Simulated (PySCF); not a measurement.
# How long does MP2 take for SnSiH4OF2?

SnSiH4OF2 (SMILES [F][SnH]([F])[O][SiH3]) has 9 atoms, and is taken here as neutral and with spin multiplicity 1. A run at the MP2/def2-SVP level (106 basis functions) finished in 28 s in PySCF, on 1 thread of an Intel Xeon at 2.7 GHz. Every run below took under five minutes.

Neighbour distances include: Sn–F 1.90 Å, Sn–O 1.92 Å, Si–O 1.65 Å, Sn–H 1.68 Å. Single points with forces, computed with PySCF 2.14.0. Settings: def2-SVP (106 functions); core potential. Each run used 1 thread of an Intel Xeon at 2.7 GHz.
- BLYP: 51 s; energy −780.78026 hartree, HOMO–LUMO gap 4.78 eV, dipole 2.27 D
- HF: 15 s; energy −778.13024 hartree, HOMO–LUMO gap 14.85 eV, dipole 2.80 D
- PBE0: 62 s; energy −780.48424 hartree, HOMO–LUMO gap 7.33 eV, dipole 2.49 D
- MP2 (12 frozen orbitals): 28 s; energy −778.89880 hartree, correlation energy −0.76856 hartree

With matching settings and hardware, PBE0 took about 1.2 times as long as BLYP, and MP2 about 0.56 times. A ratio under one can come from fewer iterations or a quieter host.

The MP2 run was launched with `OMP_NUM_THREADS=1 python input.py`.

Times are wall-clock times, each measured once on a host shared with other jobs, which makes it rough. The results hold for the settings shown, and need not be converged.
